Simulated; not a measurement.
# The cost of calculations on CH5ClGeSi

CH5ClGeSi (SMILES C[SiH2][Ge][Cl]) has 9 atoms, and is taken here as neutral and with spin multiplicity 1. A run at the CCSD(T)/def2-SVP level (107 basis functions) took 7.5 s, on 2 threads of an Intel Xeon 6975P-C (Granite Rapids). Every run below took under ten seconds.

Neighbour distances include: Ge–Cl 2.22 Å, Ge–Si 2.48 Å, Si–C 1.89 Å, Si–H 1.50 to 1.51 Å. Single points, computed with an electronic-structure code. Each one ran with 2 threads of an Intel Xeon 6975P-C (Granite Rapids).

| Method | Basis | Energy (hartree) | Correlation energy (hartree) | HOMO–LUMO gap (eV) | Dipole (D) | Wall time | Notes |
| --- | --- | --- | --- | --- | --- | --- | --- |
| PBE0 | def2-TZVPD (225 functions) | −2867.29324 | – | 3.21 | 1.49 | 7.8 s | also forces |
| MP2 | def2-TZVPP (233 functions) | −2865.36729 | −0.71881 | – | – | 6.9 s | 20 frozen orbitals |
| CCSD(T) | def2-SVP (107 functions) | −2864.72896 | −0.65021 | – | – | 7.5 s | 20 frozen orbitals |

No ratio to PBE0/def2-TZVPD is drawn for MP2/def2-TZVPP or CCSD(T)/def2-SVP, since the runs differ in settings.

Another geometry was used too. Neighbour distances include: Ge–Cl 2.16 Å, Ge–Si 2.47 Å, Si–C 1.91 Å, Si–H 1.48 Å. Single point, computed with an electronic-structure code. Settings: def2-SVP (107 functions); no search from other starts. r²SCAN-D4 took 1.3 s on 2 threads of an Intel Xeon 6975P-C (Granite Rapids). Result: energy −2867.22102 hartree, HOMO–LUMO gap 1.71 eV.

The CCSD(T)/def2-SVP run was launched with `dft run input.yaml --threads 2 --pin off --max-ram 4350MiB --events-out events.jsonl --progress --plain --runs-dir runs`.

Times are wall-clock times, each measured once on a shared host, where other jobs can slow it. The program was a development build of December 2026, and later builds may differ in speed. Unless noted, its times include a search for a lower state from other starts. The results hold for the settings shown, and need not be converged.
